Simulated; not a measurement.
# The cost of calculations on Ga31P33

The system is a supercell of composition Ga31P33 with a charge of −2 per cell. A run at the HSE06 level (64 atoms, 1×1×1 shifted k mesh) took 21 s, on one NVIDIA GB200 GPU and 8 threads of an Arm Neoverse V2. Every run below took under a minute.

Cell: 64 atoms, edges of 10.877 Å, angles of 90°, 20.11 Å³ per atom. Single point with forces, populations and analysis of states, computed with an electronic-structure code. Settings: plane waves to 420 eV with PAW; a 1×1×1 shifted k mesh; no spin polarisation; symmetry off. HSE06 took 21 s on one NVIDIA GB200 GPU and 8 threads of an Arm Neoverse V2. Result: gap 1.11 eV, largest force 0.340 eV/Å.

Starting cell: 64 atoms, edges of 10.877 Å, angles of 90°, 20.11 Å³ per atom. Its atoms' positions may differ from those above. Relaxation of the atoms, computed with an electronic-structure code. Further output: populations. Settings: plane waves to 420 eV with PAW; a 1×1×1 shifted k mesh; no spin polarisation; symmetry off. PBEsol took 9.5 s on one NVIDIA GB200 GPU and 8 threads of an Arm Neoverse V2. Result: gap 0.66 eV.

The HSE06 run was launched with `dft run in.yaml --threads 8 --pin off --max-ram 118750MiB --runs-dir r --events-out ev --progress --plain --backend cuda --devices 0, --max-vram 170GiB`.

Times are wall-clock times, each measured once on a host shared with other jobs, which makes it rough. Other jobs may have used the GPU too. The program was a development build of December 2026, and later builds may differ in speed. Gaps lie between the cell's highest filled and lowest empty level on the k mesh. The results hold for the settings shown, and need not be converged.
